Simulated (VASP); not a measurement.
# Ca7BeF16: results and run times by method

The system is a supercell of composition Ca7BeF16. A run at the r²SCAN level (24 atoms, 3×3×3 k mesh) needed 9.7 min in VASP, with 1 MPI rank on an Intel Xeon 6975P-C (Granite Rapids).

Cell: 24 atoms, edges of 7.724 Å, angles of 60°, 13.58 Å³ per atom. Single points with forces and stress, computed with VASP 6.6.1. Settings: plane waves to 520 eV with PAW (Be, Ca_sv, F); a 3×3×3 k mesh; no spin polarisation. Each run used 1 MPI rank on an Intel Xeon 6975P-C (Granite Rapids).

| Method | Gap (eV) | Pressure (GPa) | Largest force (eV/Å) | Wall time | Notes |
| --- | --- | --- | --- | --- | --- |
| PBE | 5.97 | −2.2 | 0.045 | 5.7 min |  |
| r²SCAN | 6.72 | −5.2 | 0.058 | 9.7 min | also field gradients |

No ratio is drawn from the two times, since the runs differ in settings. The gap is 0.75 eV wider with r²SCAN than with PBE. The time of r²SCAN includes a first step with PBE, which took 2.5 min.

Each step of the r²SCAN run was launched with `mpirun -np 1 vasp_std > vasp.out`.

Times are wall-clock times, each measured once on a host shared with other jobs, which makes it rough. Gaps lie between the cell's highest filled and lowest empty level on the k mesh. The results hold for the settings shown, and need not be converged.
